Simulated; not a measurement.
Ga4SbN3: results and run times by method

The system is a crystal of composition Ga4SbN3. A run at the r²SCAN level (8 atoms, 6×8×4 k mesh) needed 34 s, on 4 threads of an Arm Neoverse V1. Every run below took under five minutes.

Cell: 8 atoms, space group Pm, edges of 5.252, 3.237 and 7.569 Å, angles of 90°, 89.1° and 90°, 16.08 Å³ per atom. Single points with forces, stress and bands on a path, computed with an electronic-structure code. Settings: a 6×8×4 k mesh; no spin polarisation. Hardware for each run: 4 threads of an Arm Neoverse V1.

Method  Basis        Gap (eV)  Pressure (GPa)  Largest force (eV/Å)  Wall time  Notes
PBE     PAW, 420 eV  none      3.9             0.278                 26 s       also fields on a grid
r²SCAN  PAW, 500 eV  none      −0.1            0.055                 34 s

No cost ratio is given, since the runs differ in settings.

Starting cell: 8 atoms, space group Pm, edges of 5.313, 3.272 and 7.696 Å, angles of 90°, 89.4° and 90°, 16.72 Å³ per atom. Relaxation of cell and atoms, run with an electronic-structure code. Settings: plane waves to 500 eV with PAW; a 4×8×4 k mesh; no spin polarisation. r²SCAN took 2.5 min on 4 threads of an Arm Neoverse V1. Result: relaxed volume 16.08 Å³/atom, no gap.

The r²SCAN (single point) run was launched with:
    dft run input.yaml --threads 4 --pin off --max-ram 6451MiB --backend cpu --events-out ev --progress --plain --runs-dir out

Each time is the wall time of a single run on a host shared with other jobs, which makes it rough. The times of the program are those of a development build of December 2026. The results hold for the settings shown, and need not be converged.
